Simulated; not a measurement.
# How long does r²SCAN take for CsSi?

The system is a periodic cell of composition CsSi. A relaxation of cell and atoms at the r²SCAN level (32 atoms, 4×4×4 k mesh) took 10 min, on 4 threads of an Arm Neoverse N1.

Starting cell: 32 atoms, space group I4_1/acd, edges of 12.317 Å, angles of 124.8°, 124.8° and 81.9°, 37.91 Å³ per atom. Relaxations of cell and atoms, run with an electronic-structure code. Settings: a 4×4×4 k mesh; no spin polarisation.

| Method | Basis | Relaxed volume (Å³/atom) | Gap (eV) | Wall time | Hardware |
| --- | --- | --- | --- | --- | --- |
| PBE | PAW, 420 eV | 38.40 | 1.23 | 7.4 min | 4 threads, Intel Xeon at 2.5 GHz (Skylake/Cascade Lake) |
| r²SCAN | PAW, 500 eV | 37.85 | 1.42 | 10 min | 4 threads, Arm Neoverse N1 |

No ratio is drawn from the two times, since the runs differ in hardware and settings.

The r²SCAN run was launched with `dft run input.yaml --threads 4 --pin off --max-ram 8192MiB --backend cpu --events-out ev --progress --plain --runs-dir out`.

Times are wall-clock times, each measured once on a shared host, where other jobs can slow it. The program was a development build of December 2026, and later builds may differ in speed. Gaps are read on the k mesh, which can miss the band edges. The results hold for the settings shown, and need not be converged.
